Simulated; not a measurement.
How long does CCSD(T) take for C3H5N?

C3H5N (SMILES C#N.C=C) has 9 atoms, and is taken here as neutral and with spin multiplicity 1. A run at the CCSD(T)/def2-TZVPPD level (233 basis functions) needed 71 s, on 4 threads of an Arm Neoverse V1. Every run below took under five minutes.

Neighbour distances: C–N 1.15 Å, C–C 1.33 Å, C–H 1.07 to 1.08 Å. No bond of normal length joins C2H4 and CHN, which come within 2.64 Å. Single points, run with an electronic-structure code. Each run used 4 threads of an Arm Neoverse V1.

Method     Basis                        Energy (hartree)  Correlation energy (hartree)  HOMO–LUMO gap (eV)  Wall time  Notes
PBE-D4     def2-TZVPPD (233 functions)  −171.85655        –                             –                   1.4 s
revPBE-D4  def2-TZVPPD (233 functions)  −172.04883        –                             –                   1.4 s
B97M-V     def2-TZVPPD (233 functions)  −172.07258        –                             –                   6.0 s
r²SCAN-D4  def2-TZVPPD (233 functions)  −171.97188        –                             –                   2.7 s
HF         STO-3G (25 functions)        −168.74986        –                             –                   0.10 s
B3LYP-D4   def2-TZVPPD (233 functions)  −172.09867        –                             –                   2.3 s
HSE06-D4   def2-TZVPPD (233 functions)  −171.85619        –                             –                   2.1 s
PBE0-D4    def2-TZVPPD (233 functions)  −171.86635        –                             7.84                2.1 s
B2PLYP     def2-TZVPPD (233 functions)  −171.93829        –                             –                   3.9 s      4 frozen orbitals
MP2        def2-QZVPPD (417 functions)  −171.71161        −0.72323                      –                   17 s       4 frozen orbitals
CCSD(T)    def2-TZVPPD (233 functions)  −171.72413        −0.74301                      –                   71 s       4 frozen orbitals

With matching settings and hardware, PBE0-D4/def2-TZVPPD took about 1.4 times as long as PBE-D4/def2-TZVPPD, B2PLYP/def2-TZVPPD about 2.7 times and CCSD(T)/def2-TZVPPD about 49 times. No ratio to PBE-D4/def2-TZVPPD is drawn for MP2/def2-QZVPPD, since the runs differ in settings.

The CCSD(T)/def2-TZVPPD run was launched with:
    dft run in.yaml --threads 4 --pin off --events-out ev --progress --plain --max-ram 9574MiB

Each time is the wall time of a single run on a host shared with other jobs, which makes it rough. The program was a development build of December 2026, and later builds may differ in speed. Unless noted, its times include a search for a lower state from other starts. Results belong to these settings; their convergence is not shown here.
